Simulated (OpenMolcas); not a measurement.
# The cost of calculations on C3H7NO

C3H7NO has 12 atoms, and is taken here with a charge of +1 and with spin multiplicity 2. A run at the B3LYP/6-31G* level (84 basis functions) needed 85 s in OpenMolcas, on 1 thread of an Arm Neoverse V1. Every run below took under five minutes.

Neighbour distances include: C–O 1.21 Å, C–N 1.36 Å, C–C 1.51 to 1.52 Å, N–H 1.00 Å. Single points, run with OpenMolcas 26.06. Settings: 6-31G* (84 functions); unrestricted. Each one ran with 1 thread of an Arm Neoverse V1.

| Method | Energy (hartree) | Wall time |
| --- | --- | --- |
| BLYP | −248.08266 | 1.8 min |
| PBE | −247.87350 | 1.8 min |
| M06-L | −248.14551 | 2.7 min |
| r²SCAN | −248.03357 | 2.6 min |
| HF | −246.70822 | 13 s |
| B3LYP | −248.17568 | 85 s |
| M06-2X | −248.05155 | 2.5 min |
| PBE0 | −247.89100 | 87 s |

At the same numerical settings on the same kind of machine, r²SCAN took about 1.4 times as long as PBE, and PBE0 about 0.79 times. A ratio under one can come from fewer iterations or a quieter host.

The B3LYP run was launched with `pymolcas mol.input > mol.log`.

Each time is the wall time of a single run on a shared host, where other jobs can slow it. Results belong to these settings; their convergence is not shown here.
